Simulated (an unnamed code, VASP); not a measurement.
# How long does r²SCAN take for FeCd2As2?

The system is a crystal of composition FeCd2As2. A relaxation of cell and atoms at the r²SCAN level (5 atoms, 6×6×4 k mesh) took 92 s in the unnamed code, on 1 thread of an AMD EPYC 9R45 (Zen 5).

Starting cell: 5 atoms, space group P-3m1, edges of 4.219, 4.219 and 6.886 Å, angles of 90°, 90° and 120°, 21.24 Å³ per atom. Relaxation of cell and atoms, computed with the unnamed code. Further output: populations. Settings: plane waves to 500 eV with PAW; a 6×6×4 k mesh; spin-polarised. r²SCAN took 92 s on 1 thread of an AMD EPYC 9R45 (Zen 5). Result: relaxed volume 20.87 Å³/atom, no gap, net moment 3.69 μB.

Starting cell: 5 atoms, space group P-3m1, edges of 2.908, 2.908 and 12.005 Å, angles of 90°, 90° and 120°, 17.58 Å³ per atom. Relaxation of cell and atoms, run with VASP 6.6.1. Further output: populations. Settings: plane waves to 600 eV with PAW (As, Cd, Fe); a 12×12×4 k mesh; spin-polarised; LDA with 4 MPI ranks on an Intel Xeon Platinum 8559C (Emerald Rapids). Result: relaxed volume 17.72 Å³/atom, no gap, net moment 1.13 μB.

The r²SCAN run was launched with `dft run input.yaml --threads 1 --pin off --max-ram 2560MiB --backend cpu --events-out ev --progress --plain --runs-dir out`.

Each time is the wall time of a single run on a host shared with other jobs, which makes it rough. The times of the unnamed code are those of a development build of December 2026. With spin, its times can include a search for a lower state. Some runs may not have reached the lowest state. The results hold for the settings shown, and need not be converged.
